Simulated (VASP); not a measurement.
# Timings for C3N4: PBE and r²SCAN

The system is a periodic cell of composition C3N4. A run at the r²SCAN level (28 atoms, 5×5×4 k mesh) needed 50 min in VASP, with 1 MPI rank on an Intel Xeon Platinum 8559C (Emerald Rapids).

Cell: 28 atoms, space group P-6m2, edges of 7.135, 7.135 and 7.040 Å, angles of 90°, 90° and 120°, 11.08 Å³ per atom. Single points with forces, stress and field gradients, computed with VASP 6.6.1. Settings: plane waves to 520 eV with PAW (C, N); a 5×5×4 k mesh; no spin polarisation. Each one ran with 1 MPI rank on an Intel Xeon Platinum 8559C (Emerald Rapids).
- PBE: 9.9 min; gap 1.14 eV, pressure 0.0 GPa, largest force 0.062 eV/Å
- r²SCAN: 50 min; gap 1.55 eV, pressure −3.5 GPa, largest force 0.291 eV/Å

No cost ratio is given, since the runs differ in settings. The gap is 0.41 eV wider with r²SCAN than with PBE. The time of r²SCAN includes a first step with PBE, which took 12 min.

Each step of the r²SCAN run was launched with `mpirun -np 1 vasp_std > vasp.out`.

Times are wall-clock times, each measured once on a shared host, where other jobs can slow it. Gaps are read on the k mesh, which can miss the band edges. The results hold for the settings shown, and need not be converged.
